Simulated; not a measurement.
# LiGeSiH3ClF: results and run times by method

LiGeSiH3ClF has 8 atoms, and is taken here as neutral and with spin multiplicity 1. A run at the CCSD(T)/def2-SVP level (106 basis functions) finished in 8.1 s, on 2 threads of an Arm Neoverse V2.

Neighbour distances include: Ge–Cl 2.38 Å, Ge–Si 2.53 Å, Si–F 1.82 Å, Li–Cl 2.22 Å. Single points, run with an electronic-structure code. Each one ran with 2 threads of an Arm Neoverse V2.
- MP2 (def2-TZVPP, 224 functions; 20 frozen orbitals): 4.8 s; energy −2933.47626 hartree, correlation energy −0.85526 hartree
- CCSD(T) (def2-SVP, 106 functions; 20 frozen orbitals): 8.1 s; energy −2932.67489 hartree, correlation energy −0.70265 hartree

No ratio is drawn from the two times, since the runs differ in settings.

Another geometry was used too. Neighbour distances include: Ge–Cl 2.30 Å, Ge–Si 2.41 Å, Si–F 1.99 Å, Li–Cl 2.16 Å. Single point, computed with an electronic-structure code. Settings: def2-SVP (106 functions); no search from other starts. r²SCAN-D4 took 2.1 s on 2 threads of an Arm Neoverse V2. Result: energy −2935.28398 hartree.

The CCSD(T)/def2-SVP run was launched with `dft run input.yaml --threads 2 --pin off --max-ram 4350MiB --events-out events.jsonl --progress --plain --runs-dir runs`.

Each time is the wall time of a single run on a shared host, where other jobs can slow it. The program was a development build of December 2026, and later builds may differ in speed. Unless noted, its times include a search for a lower state from other starts. Results belong to these settings; their convergence is not shown here.
